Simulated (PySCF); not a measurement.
# How long does B3LYP take for C6H12Si?

C6H12Si (SMILES [SiH3]C1C2CCCC12) has 19 atoms, and is taken here as neutral and with spin multiplicity 1. A run at the B3LYP/def2-SVP level (162 basis functions) needed 12 s in PySCF, on 1 thread of an Arm Neoverse V1. Every run below took under a minute.

Neighbour distances: Si–C 1.88 Å, C–C 1.49 to 1.54 Å, Si–H 1.47 Å, C–H 1.08 to 1.09 Å. NMR calculation with field gradients, run with PySCF 2.14.0 (with in-house routines). Settings: pcSseg-1 (186 functions); density fitting; continuum solvent, acetonitrile. mPW1PW91 took 31 s on 1 thread of an Arm Neoverse V1. Result: mean C shielding 163.2 ppm, mean H shielding 29.78 ppm, HOMO–LUMO gap 8.68 eV.

The geometry is the same as above. Single point, run with PySCF 2.14.0 (with in-house routines). Settings: def2-SVP (162 functions); density fitting; continuum solvent, acetonitrile. B3LYP took 12 s on 1 thread of an Arm Neoverse V1. Result: energy −525.08453 hartree, HOMO–LUMO gap 8.43 eV, dipole 1.13 D.

Each time is the wall time of a single run on a host shared with other jobs, which makes it rough. Results belong to these settings; their convergence is not shown here.
